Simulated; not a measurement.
# Timings for C8H15N2: PBE, MP2 and more

C8H15N2 (SMILES CCCCn1cc[n+](C)c1) has 25 atoms, and is taken here with a charge of +1 and with spin multiplicity 1. A run at the MP2/def2-SVP level (215 basis functions) needed 8.0 s, on 4 threads of an Arm Neoverse N1, building on an earlier run.

Neighbour distances: C–N 1.33 to 1.47 Å, C–C 1.36 to 1.52 Å, C–H 1.09 to 1.11 Å. Single points, run with an electronic-structure code. Settings: no search from other starts. Hardware for each run: 4 threads of an Arm Neoverse N1.

| Method | Basis | Energy (hartree) | Correlation energy (hartree) | HOMO–LUMO gap (eV) | Wall time | Notes |
| --- | --- | --- | --- | --- | --- | --- |
| LDA | def2-TZVP (400 functions) | −419.50486 | – | 4.94 | 6.5 s | started from an earlier run |
| PBE-D4 | def2-TZVP (400 functions) | −422.78550 | – | 5.02 | 10 s | started from an earlier run |
| r²SCAN-D4 | def2-TZVP (400 functions) | −423.07489 | – | 5.37 | 24 s | started from an earlier run; also forces |
| HF | 6-31G (120 functions) | −420.19794 | – | 13.30 | 2.0 s |  |
| B3LYP-D4 | 6-31G (120 functions) | −423.09128 | – | 6.80 | 4.4 s |  |
| PBE0-D4 | def2-TZVP (400 functions) | −422.83442 | – | 7.06 | 20 s | started from an earlier run |
| MP2 | def2-SVP (215 functions) | −421.50858 | −1.43092 | – | 8.0 s | 10 frozen orbitals; started from an earlier run |

With matching settings and hardware, B3LYP-D4/6-31G took about 2.2 times as long as HF/6-31G. No ratio to HF/6-31G is drawn for PBE0-D4/def2-TZVP or MP2/def2-SVP, since the runs differ in settings.

The MP2/def2-SVP run was launched with `dft run in.yaml --threads 4 --pin off --events-out ev --progress --plain --max-ram 6963MiB`.

Each time is the wall time of a single run on a host shared with other jobs, which makes it rough. The program was a development build of December 2026, and later builds may differ in speed. The results hold for the settings shown, and need not be converged.
